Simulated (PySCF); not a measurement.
# C5H5BrOSi at 2 levels of theory: results, times and hardware

C5H5BrOSi (SMILES O=C[SiH]1C=CC(Br)=C1) has 13 atoms, and is taken here as neutral and with spin multiplicity 1. A run at the B3LYP/def2-SVP level (159 basis functions) needed 16 s in PySCF, on 1 thread of an Intel Xeon Platinum 8259CL (Cascade Lake). Every run below took under a minute.

Neighbour distances include: C–Br 1.90 Å, Si–C 1.89 to 1.92 Å, C–O 1.20 Å, C–C 1.34 to 1.45 Å. NMR calculation, computed with PySCF 2.14.0 (with in-house routines). Settings: pcSseg-1 (192 functions); density fitting; continuum solvent, acetonitrile. mPW1PW91 took 40 s on 1 thread of an Intel Xeon Platinum 8259CL (Cascade Lake). Result: mean C shielding 18.3 ppm, mean H shielding 24.40 ppm, HOMO–LUMO gap 5.05 eV.

The geometry is the same as above. Single point, computed with PySCF 2.14.0 (with in-house routines). Settings: def2-SVP (159 functions); density fitting; continuum solvent, acetonitrile. B3LYP took 16 s on 1 thread of an Intel Xeon Platinum 8259CL (Cascade Lake). Result: energy −3131.80022 hartree, HOMO–LUMO gap 4.67 eV, dipole 1.58 D.

Each time is the wall time of a single run on a shared host, where other jobs can slow it. The results hold for the settings shown, and need not be converged.
